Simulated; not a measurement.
# C2H6SSi at 11 levels of theory: results, times and hardware

C2H6SSi (SMILES C1CS[SiH2]1) has 10 atoms, and is taken here as neutral and with spin multiplicity 1. A run at the CCSD(T)/def2-TZVPP level (230 basis functions) took 2.0 min, on 2 threads of an Arm Neoverse V1. Every run below took under five minutes.

Neighbour distances include: Si–S 2.14 Å, C–S 1.85 Å, Si–C 1.88 Å, C–C 1.54 Å. Single points, computed with an electronic-structure code. Hardware for each run: 2 threads of an Arm Neoverse V1.

| Method | Basis | Energy (hartree) | Correlation energy (hartree) | HOMO–LUMO gap (eV) | Dipole (D) | Wall time | Notes |
| --- | --- | --- | --- | --- | --- | --- | --- |
| LDA | def2-TZVPP (230 functions) | −764.27856 | – | 4.44 | – | 1.9 s |  |
| revPBE-D4 | def2-TZVPP (230 functions) | −767.43712 | – | 4.66 | – | 3.3 s |  |
| B97M-V | def2-TZVPP (230 functions) | −767.39611 | – | 5.20 | – | 17 s |  |
| r²SCAN-D4 | def2-TZVPP (230 functions) | −767.46547 | – | 5.20 | 2.00 | 8.5 s | also forces |
| BHLYP-D4 | def2-TZVPP (230 functions) | −767.52366 | – | 8.54 | – | 4.9 s |  |
| HSE06-D4 | def2-TZVPP (230 functions) | −767.19807 | – | 5.86 | – | 5.5 s |  |
| PBE0-D4 | def2-TZVPP (230 functions) | −767.21763 | – | 6.63 | – | 5.0 s |  |
| B2PLYP | def2-TZVPP (230 functions) | −767.24104 | – | – | – | 8.5 s | 12 frozen orbitals |
| MP2 | def2-QZVPP (434 functions) | −766.46138 | −0.68478 | – | – | 33 s | 12 frozen orbitals |
| RPA@PBE | def2-TZVPP (230 functions) | −766.80637 | −1.10183 | – | – | 8.0 s | 12 frozen orbitals |
| CCSD(T) | def2-TZVPP (230 functions) | −766.47055 | −0.71769 | – | – | 2.0 min | 12 frozen orbitals |

With matching settings and hardware, B2PLYP/def2-TZVPP took about 4.4 times as long as LDA/def2-TZVPP, RPA@PBE/def2-TZVPP about 4.1 times and CCSD(T)/def2-TZVPP about 62 times. No ratio to LDA/def2-TZVPP is drawn for r²SCAN-D4/def2-TZVPP or MP2/def2-QZVPP, since the runs differ in settings.

The CCSD(T)/def2-TZVPP run was launched with `dft run in.yaml --threads 2 --pin off --events-out ev --progress --plain --max-ram 4352MiB`.

Times are wall-clock times, each measured once on a host shared with other jobs, which makes it rough. The program was a development build of December 2026, and later builds may differ in speed. Unless noted, its times include a search for a lower state from other starts. Results belong to these settings; their convergence is not shown here.
